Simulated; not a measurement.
# Timings for C2H6ClGa: PBE, PBE0 and more

C2H6ClGa has 10 atoms, and is taken here as neutral and with spin multiplicity 3, which need not be its ground state. A run at the PBE0-D4/def2-TZVP level (183 basis functions) needed 5.0 s, on 4 threads of an Arm Neoverse V2.

Neighbour distances: Ga–Cl 2.19 Å, Ga–C 1.97 Å, C–H 1.11 Å. Single points, computed with an electronic-structure code. Settings: def2-TZVP (183 functions); unrestricted; no search from other starts. Hardware for each run: 4 threads of an Arm Neoverse V2.
- PBE-D4 (started from an earlier run): 2.9 s; energy −2464.22232 hartree
- r²SCAN-D4 (started from an earlier run): 7.5 s; energy −2464.72055 hartree
- PBE0-D4: 5.0 s; energy −2464.30115 hartree

No ratio to PBE-D4 is drawn for r²SCAN-D4 or PBE0-D4, because of different settings or a start from an earlier run.

The PBE0-D4 run was launched with `dft run in.yaml --threads 4 --pin off --events-out ev --progress --plain --max-ram 3916MiB`.

Times are wall-clock times, each measured once on a shared host, where other jobs can slow it. The times of the program are those of a development build of December 2026. The results hold for the settings shown, and need not be converged.
